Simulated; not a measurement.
# What PBE and PBE0 cost for Cd10H28S10

Cd10H28S10 has 48 atoms, and is taken here with a charge of +1 and with spin multiplicity 2. A run at the PBE0-D4/def2-TZVP level (938 basis functions) needed 32 s, on one NVIDIA H100 GPU and 4 threads of an AMD EPYC 7R13 (Zen 3). Every run below took under a minute.

Neighbour distances: Cd–Cd 3.15 to 3.48 Å, Cd–S 2.46 to 3.09 Å, Cd–H 1.68 to 1.91 Å, S–H 1.35 to 1.43 Å. No bond of normal length joins Cd9H26S10 and CdH2, which come within 3.15 Å. Single points, run with an electronic-structure code. Settings: def2-TZVP (938 functions); unrestricted; no search from other starts; density fitting; core potential. Each one ran with one NVIDIA H100 GPU and 4 threads of an AMD EPYC 7R13 (Zen 3).

| Method | Energy (hartree) | Wall time | Notes |
| --- | --- | --- | --- |
| PBE-D4 | −5674.72624 | 23 s | started from an earlier run |
| PBE0-D4 | −5674.95018 | 32 s |  |

No cost ratio is given, since the runs differ in settings.

The PBE0-D4 run was launched with `dft run in.yaml --threads 4 --pin off --events-out ev --progress --plain --max-ram 66560MiB --backend cuda --devices 0, --max-vram 37GiB`.

Each time is the wall time of a single run on a host shared with other jobs, which makes it rough. Other jobs may have used the GPU too. The program was a development build of December 2026, and later builds may differ in speed. Results belong to these settings; their convergence is not shown here.
